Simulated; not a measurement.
# What PBE and r²SCAN cost for Pt12Al8O12

The system is an interface cell of composition Pt12Al8O12. A relaxation of the atoms at the r²SCAN+rVV10 level (32 atoms, 9×9×1 k mesh) took 4.1 min, on one NVIDIA H100 GPU and 2 threads of an AMD EPYC 7R13 (Zen 3).

Starting cell: 32 atoms, edges of 4.754, 4.754 and 29.026 Å, angles of 90°, 90° and 120°. Relaxation of the atoms, computed with an electronic-structure code. Settings: plane waves to 500 eV with PAW (an earlier set); a 9×9×1 k mesh; no spin polarisation. r²SCAN+rVV10 took 4.1 min on one NVIDIA H100 GPU and 2 threads of an AMD EPYC 7R13 (Zen 3). Result: no gap.

Another structure of this composition, at the start: 32 atoms, edges of 4.811, 4.811 and 29.202 Å, angles of 90°, 90° and 120°. Relaxation of the atoms, computed with an electronic-structure code. Settings: plane waves to 420 eV with PAW (an earlier set); a 9×9×1 k mesh; no spin polarisation. PBE took 88 s on one NVIDIA H100 GPU and 2 threads of an AMD EPYC 7R13 (Zen 3). Result: no gap.

Each time is the wall time of a single run on a shared host, where other jobs can slow it. Other jobs may have used the GPU too. The times of the program are those of a development build of December 2026. Results belong to these settings; their convergence is not shown here.
